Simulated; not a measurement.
# The cost of calculations on GaBH5S

GaBH5S has 8 atoms, and is taken here with a charge of +1 and with spin multiplicity 1. A run at the CCSD(T)/def2-TZVPP level (191 basis functions) needed 20 s, on 2 threads of an Intel Xeon 6975P-C (Granite Rapids). Every run below took under a minute.

Neighbour distances: Ga–B 2.18 Å, S–H 1.35 to 1.39 Å, B–H 1.20 Å. No bond of normal length joins GaBH2 and H3S, which come within 3.24 Å. Single points, run with an electronic-structure code. Settings: def2-TZVPP (191 functions). Each run used 2 threads of an Intel Xeon 6975P-C (Granite Rapids).

| Method | Energy (hartree) | Correlation energy (hartree) | HOMO–LUMO gap (eV) | Wall time | Notes |
| --- | --- | --- | --- | --- | --- |
| PBE-D4 | −2350.03342 | – | – | 1.2 s |  |
| r²SCAN-D4 | −2350.47659 | – | – | 1.9 s |  |
| B3LYP-D4 | −2350.63392 | – | – | 1.5 s |  |
| PBE0-D4 | −2350.11073 | – | 2.96 | 1.5 s |  |
| ωB97M-V | −2350.38176 | – | – | 4.1 s |  |
| CCSD(T) | −2348.60140 | −0.55931 | – | 20 s | 15 frozen orbitals |

At the same numerical settings on the same kind of machine, r²SCAN-D4 took about 1.6 times as long as PBE-D4, ωB97M-V about 3.3 times and CCSD(T) about 16 times.

The CCSD(T) run was launched with `dft run in.yaml --threads 2 --pin off --events-out ev --progress --plain --max-ram 4352MiB`.

Each time is the wall time of a single run on a shared host, where other jobs can slow it. The program was a development build of December 2026, and later builds may differ in speed. Unless noted, its times include a search for a lower state from other starts. Results belong to these settings; their convergence is not shown here.
